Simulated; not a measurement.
# How long does CCSD(T) take for C2H4Si2?

C2H4Si2 (SMILES C=[Si]=C=[SiH2]) has 8 atoms, and is taken here as neutral and with spin multiplicity 1. A run at the CCSD(T)/def2-TZVPP level (202 basis functions) finished in 55 s, on 2 threads of an Arm Neoverse V2. Every run below took under a minute.

Neighbour distances: Si–C 1.65 to 1.69 Å, Si–H 1.48 Å, C–H 1.08 Å. Single points, run with an electronic-structure code. Settings: def2-TZVPP (202 functions). Each run used 2 threads of an Arm Neoverse V2.
- PBE-D4: 2.4 s; energy −657.08656 hartree
- r²SCAN-D4: 5.5 s; energy −657.38053 hartree
- B3LYP-D4: 2.9 s; energy −657.53709 hartree
- PBE0-D4: 3.4 s; energy −657.13909 hartree, HOMO–LUMO gap 4.00 eV
- ωB97M-V: 10 s; energy −657.39882 hartree
- CCSD(T) (12 frozen orbitals): 55 s; energy −656.40631 hartree, correlation energy −0.61248 hartree

On like hardware and at like settings, r²SCAN-D4 took about 2.3 times as long as PBE-D4, ωB97M-V about 4.2 times and CCSD(T) about 23 times.

The CCSD(T) run was launched with `dft run in.yaml --threads 2 --pin off --events-out ev --progress --plain --max-ram 4352MiB`.

Each time is the wall time of a single run on a host shared with other jobs, which makes it rough. The times of the program are those of a development build of December 2026. Unless noted, its times include a search for a lower state from other starts. The results hold for the settings shown, and need not be converged.
